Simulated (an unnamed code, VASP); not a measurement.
The cost of calculations on NiAl2

The system is a crystal of composition NiAl2. A run at the PBE0 level (3 atoms, 3×3×3 k mesh) finished in 67 s in VASP, with 1 MPI rank on an Intel Xeon Platinum 8488C (Sapphire Rapids).

Cell: 3 atoms, space group Fm-3m, edges of 4.100 Å, angles of 60°, 16.24 Å³ per atom. Single points, computed with VASP 6.6.1. Settings: plane waves to 520 eV with PAW (Al, Ni); no spin polarisation.

Method  k mesh    Gap (eV)  Pressure (GPa)  Wall time  Hardware                                                 Notes
PBE     10×10×10  none      −5.9            16 s       1 MPI rank, Intel Xeon 6975P-C (Granite Rapids)
PBE0    3×3×3     none      −9.2            67 s       1 MPI rank, Intel Xeon Platinum 8488C (Sapphire Rapids)  also fields on a grid

No ratio is drawn from the two times, since the runs differ in hardware and settings. The time of PBE0 includes a first step with PBE, which took 4.2 s.

Starting cell: 3 atoms, space group Fm-3m, edges of 4.092 Å, angles of 60°, 16.15 Å³ per atom. Relaxation of cell and atoms, run with the unnamed code. Settings: plane waves to 500 eV with PAW; a 6×6×6 k mesh; no spin polarisation; r²SCAN. Result: relaxed volume 14.91 Å³/atom, no gap.

Each step of the PBE0 run was launched with:
    mpirun -np 1 vasp_std > vasp.out

Each time is the wall time of a single run on a host shared with other jobs, which makes it rough. The 3×3×3 mesh is coarse, and a denser one would cost more. Results belong to these settings; their convergence is not shown here.
